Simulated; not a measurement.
What HF and r²SCAN cost for AlSiNH2ClF

AlSiNH2ClF (SMILES [F][Al-]1([Cl])[NH+]=[SiH]1) has 7 atoms, and is taken here as neutral and with spin multiplicity 1. A run at the r²SCAN-D4/def2-SVP level (92 basis functions) needed 4.5 s, on 1 thread of an Intel Xeon at 2.5 GHz (Skylake/Cascade Lake). Every run below took under ten seconds.

Neighbour distances include: Al–Cl 2.03 Å, Al–Si 2.42 Å, Al–F 1.66 Å, Si–N 1.70 Å. Single points, run with an electronic-structure code. Each run used 1 thread of an Intel Xeon at 2.5 GHz (Skylake/Cascade Lake).

Method     Basis                    Energy (hartree)  Wall time  Notes
r²SCAN-D4  def2-SVP (92 functions)  −1147.49066       4.5 s      no search from other starts
HF         STO-3G (39 functions)    −1132.25848       0.73 s

No ratio is drawn from the two times, since the runs differ in settings.

The r²SCAN-D4/def2-SVP run was launched with:
    dft run input.yaml --threads 1 --pin off --max-ram 2610MiB --events-out events.jsonl --progress --plain --runs-dir runs

Each time is the wall time of a single run on a shared host, where other jobs can slow it. The times of the program are those of a development build of December 2026. Unless noted, its times include a search for a lower state from other starts. The results hold for the settings shown, and need not be converged.
